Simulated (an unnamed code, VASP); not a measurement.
BiSb at 2 levels of theory: results, times and hardware

The system is a crystal of composition BiSb. A run at the r²SCAN level (4 atoms, 9×9×6 k mesh) took 23 min in VASP, with 1 MPI rank on an AMD EPYC (Zen 3).

Cell: 4 atoms, space group P6_3/mmc, edges of 4.227, 4.227 and 7.821 Å, angles of 90°, 90° and 120°, 30.25 Å³ per atom. Single point with forces, stress and populations, computed with the unnamed code. Settings: all-electron LAPW; a 9×9×5 k mesh; no spin polarisation; LDA. Result: no gap, pressure 0.8 GPa.

Another cell: 4 atoms, space group P6_3/mmc, edges of 4.584, 4.584 and 6.287 Å, angles of 90°, 90° and 60°, 28.60 Å³ per atom. Single point with forces and stress, computed with VASP 6.6.1. Settings: plane waves to 550 eV with PAW (Bi_d, Sb); a 9×9×6 k mesh; no spin polarisation. r²SCAN took 23 min with 1 MPI rank on an AMD EPYC (Zen 3). Result: no gap, pressure 12.7 GPa.

The time of r²SCAN includes a first step with PBE, which took 5.1 min.

Each step of the r²SCAN run was launched with:
    mpirun -np 1 vasp_std > vasp.out

Each time is the wall time of a single run on a shared host, where other jobs can slow it. Results belong to these settings; their convergence is not shown here.
